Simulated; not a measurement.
# How long does r²SCAN take for SnSiHClF?

SnSiHClF has 5 atoms, and is taken here as neutral and with spin multiplicity 2. A run at the r²SCAN-D4/def2-SVP level (81 basis functions) took 8.4 s, on 1 thread of an Intel Xeon at 2.5 GHz (Skylake/Cascade Lake).

Neighbour distances include: Sn–Cl 2.60 Å, Sn–Si 2.66 Å, Sn–F 2.08 Å, Si–Cl 2.44 Å. Single points, computed with an electronic-structure code. Settings: unrestricted. Hardware for each run: 1 thread of an Intel Xeon at 2.5 GHz (Skylake/Cascade Lake).

| Method | Basis | Energy (hartree) | Wall time | Notes |
| --- | --- | --- | --- | --- |
| r²SCAN-D4 | def2-SVP (81 functions) | −1064.13491 | 8.4 s | no search from other starts; core potential |
| HF | STO-3G (51 functions) | −6802.07787 | 8.4 s |  |

No ratio is drawn from the two times, since the runs differ in settings.

The r²SCAN-D4/def2-SVP run was launched with `dft run input.yaml --threads 1 --pin off --max-ram 2610MiB --events-out events.jsonl --progress --plain --runs-dir runs`.

Times are wall-clock times, each measured once on a host shared with other jobs, which makes it rough. The times of the program are those of a development build of December 2026. Unless noted, its times include a search for a lower state from other starts. The results hold for the settings shown, and need not be converged.
